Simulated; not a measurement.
# What PBE and RPA@PBE cost for MnNH2

MnNH2 has 4 atoms, and is taken here as neutral and with spin multiplicity 3, which need not be its ground state. A run at the RPA@PBE/def2-TZVPP level (123 basis functions) needed 66 s, on one NVIDIA H100 GPU and 2 threads of an AMD EPYC 7R13 (Zen 3).

Neighbour distances: Mn–N 1.75 Å, N–H 1.01 Å. Single points, run with an electronic-structure code. Settings: def2-TZVPP (123 functions); unrestricted.

| Method | Energy (hartree) | Correlation energy (hartree) | Wall time | Hardware | Notes |
| --- | --- | --- | --- | --- | --- |
| PBE | −1206.60783 | – | 44 s | 1 × NVIDIA H100 + 2 threads, AMD EPYC 7R13 (Zen 3) |  |
| r²SCAN | −1206.84876 | – | 57 s | 1 × NVIDIA H100 + 2 threads, AMD EPYC 7R13 (Zen 3) |  |
| HF | −1205.34778 | – | 86 s | 1 thread, AMD EPYC 7R13 (Zen 3) |  |
| B3LYP | −1206.93353 | – | 90 s | 1 × NVIDIA H100 + 2 threads, AMD EPYC 7R13 (Zen 3) |  |
| PBE0 | −1206.61359 | – | 37 s | 1 × NVIDIA H100 + 2 threads, AMD EPYC 7R13 (Zen 3) |  |
| ωB97M-V | −1206.79745 | – | 2.4 min | 1 × NVIDIA H100 + 2 threads, AMD EPYC 7R13 (Zen 3) |  |
| B2PLYP | −1206.57216 | – | 95 s | 1 × NVIDIA H100 + 2 threads, AMD EPYC 7R13 (Zen 3) | 10 frozen orbitals |
| RPA@PBE | −1205.95805 | −0.73801 | 66 s | 1 × NVIDIA H100 + 2 threads, AMD EPYC 7R13 (Zen 3) | 10 frozen orbitals |

No ratio to PBE is drawn for the higher levels, because of searches for a lower state. ⟨S²⟩ of the unrestricted determinant reaches 3.91, against 2.00 for a pure spin state.

The RPA@PBE run was launched with `dft run in.yaml --threads 2 --pin off --events-out ev --progress --plain --max-ram 24576MiB --backend cuda --devices 0, --max-vram 18GiB`.

Times are wall-clock times, each measured once on a shared host, where other jobs can slow it. Other jobs may have used the GPU too. The program was a development build of December 2026, and later builds may differ in speed. Unless noted, its times include a search for a lower state from other starts. Results belong to these settings; their convergence is not shown here.
